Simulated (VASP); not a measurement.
Timings for UN: PBE and r²SCAN

The system is a crystal of composition UN. A run at the r²SCAN level (2 atoms, 12×12×12 k mesh) needed 7.4 min in VASP, with 1 MPI rank on an Intel Xeon Platinum 8375C (Ice Lake).

Cell: 2 atoms, space group Pm-3m, edges of 3.075 Å, angles of 90°, 14.53 Å³ per atom. Single points with populations, computed with VASP 6.6.1. Settings: a 12×12×12 k mesh.

Method   Basis               Gap (eV)  Pressure (GPa)  Net moment (μB)  Wall time  Hardware                                                Notes
PBE+SOC  PAW (N, U), 600 eV  –         −10.9           –                10 min     1 MPI rank, Intel Xeon Platinum 8559C (Emerald Rapids)  noncollinear spin; also fields on a grid
r²SCAN   PAW (N, U), 800 eV  none      −7.2            2.77             7.4 min    1 MPI rank, Intel Xeon Platinum 8375C (Ice Lake)        spin-polarised

No cost ratio is given, since the runs differ in hardware and settings. The time of r²SCAN includes a first step with PBE, which took 2.3 min.

Each step of the r²SCAN run was launched with:
    mpirun -np 1 vasp_std > vasp.out

Each time is the wall time of a single run on a shared host, where other jobs can slow it. Some runs may not have reached the lowest state. Results belong to these settings; their convergence is not shown here.
